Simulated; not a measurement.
# C4H12NbO4: results and run times by method

C4H12NbO4 has 21 atoms, and is taken here as neutral and with spin multiplicity 2. A run at the RPA@HF/STO-3G level (79 basis functions) needed 1.6 s, on 4 threads of an Arm Neoverse V2. Every run below took under five minutes.

Neighbour distances: Nb–O 1.89 Å, C–O 1.39 Å, C–H 1.10 to 1.11 Å. Single points, run with an electronic-structure code. Settings: unrestricted; core potential. Each one ran with one NVIDIA H100 GPU and 4 threads of an AMD EPYC 7R13 (Zen 3).

| Method | Basis | Energy (hartree) | Wall time | Notes |
| --- | --- | --- | --- | --- |
| LDA | def2-TZVPP | −514.10651 | 3.9 s | also forces |
| PBE-D4 | def2-TZVPP | −517.36525 | 5.8 s | also forces |
| B97M-V | def2-TZVPP | −517.78066 | 8.5 s | also forces |
| r²SCAN-D4 | def2-TZVPP | −517.65549 | 6.3 s | also forces |
| B3LYP-D4 | def2-TZVPP | −517.92221 | 8.4 s | also forces |
| PBE0-D4 | def2-TZVPP | −517.33946 | 6.2 s | also forces |
| ωB97M-V | def2-TZVPP | −517.57974 | 12 s | also forces |
| B2PLYP | def2-TZVPP | −517.43049 | 8.0 s |  |
| MP2 | def2-TZVPP | −516.69700 | 6.1 s |  |
| CCSD(T) | def2-TZVP | −516.72446 | 2.0 min |  |

No ratio to PBE-D4/def2-TZVPP is drawn for the higher levels, because of different settings or searches for a lower state.

Another geometry was used too. Neighbour distances: Nb–O 1.91 Å, C–O 1.40 Å, C–H 1.11 to 1.12 Å. Single points, computed with an electronic-structure code. Settings: unrestricted; no search from other starts. Hardware for each run: 4 threads of an Arm Neoverse V2.

| Method | Basis | Energy (hartree) | Correlation energy (hartree) | Wall time | Notes |
| --- | --- | --- | --- | --- | --- |
| PBE-D4 | def2-TZVP | −517.35666 | – | 11 s | core potential; started from an earlier run |
| HF | STO-3G (79 functions) | −4168.21556 | – | 1.4 s |  |
| RPA@HF | STO-3G (79 functions) | −4168.83813 | −0.62257 | 1.6 s | 22 frozen orbitals |

At the same numerical settings on the same kind of machine, RPA@HF/STO-3G took about 1.2 times as long as HF/STO-3G.

The RPA@HF/STO-3G run was launched with `dft run in.yaml --threads 4 --pin off --events-out ev --progress --plain --max-ram 6963MiB`.

Each time is the wall time of a single run on a host shared with other jobs, which makes it rough. Other jobs may have used the GPU too. The program was a development build of December 2026, and later builds may differ in speed. Unless noted, its times include a search for a lower state from other starts. Results belong to these settings; their convergence is not shown here.
